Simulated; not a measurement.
Al2H4O: results and run times by method

Al2H4O has 7 atoms, and is taken here with a charge of +1 and with spin multiplicity 2. A run at the CCSD(T)/def2-TZVPP level (171 basis functions) finished in 73 s, on 2 threads of an Arm Neoverse V2. Every run below took under five minutes.

Neighbour distances: Al–Al 2.59 Å, Al–O 1.71 Å, Al–H 1.59 to 1.60 Å, O–H 0.96 Å. Single points, run with an electronic-structure code. Settings: unrestricted. Each one ran with 2 threads of an Arm Neoverse V2.

Method     Basis                       Energy (hartree)  Correlation energy (hartree)  Wall time  Notes
PBE-D4     def2-TZVPP (171 functions)  −561.87566        –                             4.9 s
r²SCAN-D4  def2-TZVPP (171 functions)  −562.13744        –                             12 s
B3LYP-D4   def2-TZVPP (171 functions)  −562.28664        –                             4.8 s
PBE0-D4    def2-TZVPP (171 functions)  −561.91678        –                             4.8 s
ωB97M-V    def2-TZVPP (171 functions)  −562.15449        –                             16 s
B2PLYP     def2-TZVPP (171 functions)  −561.94348        –                             7.5 s      11 frozen orbitals
MP2        def2-QZVPP (317 functions)  −561.22184        −0.40343                      32 s       11 frozen orbitals
CCSD(T)    def2-TZVPP (171 functions)  −561.21899        −0.41898                      73 s       11 frozen orbitals

No ratio to PBE-D4/def2-TZVPP is drawn for the higher levels, because of different settings or searches for a lower state.

The CCSD(T)/def2-TZVPP run was launched with:
    dft run in.yaml --threads 2 --pin off --events-out ev --progress --plain --max-ram 4352MiB

Each time is the wall time of a single run on a host shared with other jobs, which makes it rough. The times of the program are those of a development build of December 2026. Unless noted, its times include a search for a lower state from other starts. Results belong to these settings; their convergence is not shown here.
